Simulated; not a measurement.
# The cost of calculations on MoB31N32

The system is a supercell of composition MoB31N32 with a charge of +3 per cell. A run at the HSE06 level (64 atoms, 1×1×1 shifted k mesh) took 56 s, on 7 threads of an Arm Neoverse V2. Every run below took under a minute.

Starting cell: 64 atoms, edges of 7.212 Å, angles of 90°, 5.86 Å³ per atom. Relaxation of the atoms, run with an electronic-structure code. Further output: populations. Settings: plane waves to 420 eV with PAW; a 1×1×1 shifted k mesh; no spin polarisation; symmetry off. PBEsol took 28 s on 7 threads of an Arm Neoverse V2. Result: gap 1.62 eV.

Cell: 64 atoms, edges of 7.212 Å, angles of 90°, 5.86 Å³ per atom. Its atoms' positions may differ from those above. Single point with forces, populations and analysis of states, computed with an electronic-structure code. Settings: plane waves to 420 eV with PAW; a 1×1×1 shifted k mesh; no spin polarisation; symmetry off. HSE06 took 56 s on 7 threads of an Arm Neoverse V2. Result: gap 2.76 eV, largest force 0.771 eV/Å.

The forces show that the atoms are well away from equilibrium.

The HSE06 run was launched with `dft run in.yaml --threads 7 --pin off --max-ram 13300MiB --runs-dir r --events-out ev --progress --plain`.

Each time is the wall time of a single run on a host shared with other jobs, which makes it rough. The program was a development build of December 2026, and later builds may differ in speed. Gaps lie between the cell's highest filled and lowest empty level on the k mesh. The 1×1×1 mesh is coarse, and a denser one would cost more. Results belong to these settings; their convergence is not shown here.
